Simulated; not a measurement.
What PBE and PBE0 cost for C20H19BO2

C20H19BO2 (SMILES OB(O)CCCCc1ccc2ccc3cccc4ccc1c2c34) has 42 atoms, and is taken here as neutral and with spin multiplicity 3, which need not be its ground state. A run at the PBE0-D4/def2-TZVP level (827 basis functions) finished in 8.5 s, on one NVIDIA H100 GPU and 2 threads of an AMD EPYC 7R13 (Zen 3). Every run below took under ten seconds.

Neighbour distances include: B–O 1.38 Å, C–C 1.37 to 1.54 Å, B–C 1.58 Å, O–H 0.97 Å. Single points, computed with an electronic-structure code. Settings: unrestricted; no search from other starts; density fitting. Each one ran with one NVIDIA H100 GPU and 2 threads of an AMD EPYC 7R13 (Zen 3).

Method        Basis                      Energy (hartree)  Wall time  Notes
PBE-D4        def2-TZVP (827 functions)  −948.14787        6.5 s      started from an earlier run
B3LYP-D3(BJ)  def2-SVPD (618 functions)  −948.42612        7.5 s
PBE0-D4       def2-TZVP (827 functions)  −948.22251        8.5 s

No ratio to PBE-D4/def2-TZVP is drawn for B3LYP-D3(BJ)/def2-SVPD or PBE0-D4/def2-TZVP, since the runs differ in settings.

The PBE0-D4/def2-TZVP run was launched with:
    dft run in.yaml --threads 2 --pin off --events-out ev --progress --plain --max-ram 20480MiB --backend cuda --devices 0, --max-vram 18GiB

Times are wall-clock times, each measured once on a shared host, where other jobs can slow it. Other jobs may have used the GPU too. The times of the program are those of a development build of December 2026. The results hold for the settings shown, and need not be converged.
